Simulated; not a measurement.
# How long does r²SCAN take for P4?

P4 (SMILES P#P=P#P) has 4 atoms, and is taken here as neutral and with spin multiplicity 1. A run at the r²SCAN-D4/def2-SVP level (72 basis functions) needed 1.5 s, on 1 thread of an Arm Neoverse V2.

Neighbour distances: P–P 1.94 to 2.40 Å. Single points, computed with an electronic-structure code. Each one ran with 1 thread of an Arm Neoverse V2.

| Method | Basis | Energy (hartree) | Wall time | Notes |
| --- | --- | --- | --- | --- |
| r²SCAN-D4 | def2-SVP (72 functions) | −1364.83886 | 1.5 s | no search from other starts |
| HF | STO-3G (36 functions) | −1347.47691 | 0.24 s |  |

No ratio is drawn from the two times, since the runs differ in settings.

The r²SCAN-D4/def2-SVP run was launched with `dft run input.yaml --threads 1 --pin off --max-ram 2610MiB --events-out events.jsonl --progress --plain --runs-dir runs`.

Each time is the wall time of a single run on a shared host, where other jobs can slow it. The program was a development build of December 2026, and later builds may differ in speed. Unless noted, its times include a search for a lower state from other starts. The results hold for the settings shown, and need not be converged.
